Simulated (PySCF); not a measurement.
# What B97-2 and PBE0 cost for C5H9ClSi2

C5H9ClSi2 has 17 atoms, and is taken here as neutral and with spin multiplicity 1. An NMR calculation at the PBE0/pcSseg-1 level (202 basis functions) finished in 81 s in PySCF, on 1 thread of an Arm Neoverse N1.

Neighbour distances include: Si–Si 2.65 Å, C–Cl 1.79 Å, Si–C 1.89 to 1.93 Å, C–C 1.21 to 1.44 Å. NMR calculations, computed with PySCF 2.14.0 (with in-house routines). Settings: pcSseg-1 (202 functions); density fitting. Each run used 1 thread of an Arm Neoverse N1.
- B97-2: 59 s; mean C shielding 148.1 ppm, mean H shielding 28.61 ppm, HOMO–LUMO gap 6.47 eV
- PBE0 (also field gradients and fields on a grid): 81 s; mean C shielding 147.8 ppm, mean H shielding 28.46 ppm, HOMO–LUMO gap 6.72 eV

No ratio is drawn from the two times, since the runs differ in settings.

Times are wall-clock times, each measured once on a host shared with other jobs, which makes it rough. Results belong to these settings; their convergence is not shown here.
